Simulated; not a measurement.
# CH8AlNSi at 2 levels of theory: results, times and hardware

CH8AlNSi has 12 atoms, and is taken here as neutral and with spin multiplicity 1. A run at the r²SCAN-D4/def2-SVP level (104 basis functions) needed 1.4 s, on 2 threads of an Intel Xeon at 2.7 GHz. Every run below took under ten seconds.

Neighbour distances include: Al–Si 2.75 Å, Si–N 1.83 Å, Si–C 1.88 Å, Al–N 2.07 Å. Single points, run with an electronic-structure code. Hardware for each run: 2 threads of an Intel Xeon at 2.7 GHz.

| Method | Basis | Energy (hartree) | Wall time | Notes |
| --- | --- | --- | --- | --- |
| r²SCAN-D4 | def2-SVP (104 functions) | −629.28177 | 1.4 s | no search from other starts |
| HF | STO-3G (36 functions) | −620.48525 | 0.20 s |  |

No ratio is drawn from the two times, since the runs differ in settings.

The r²SCAN-D4/def2-SVP run was launched with `dft run input.yaml --threads 2 --pin off --max-ram 4350MiB --events-out events.jsonl --progress --plain --runs-dir runs`.

Each time is the wall time of a single run on a shared host, where other jobs can slow it. The program was a development build of December 2026, and later builds may differ in speed. Unless noted, its times include a search for a lower state from other starts. Results belong to these settings; their convergence is not shown here.
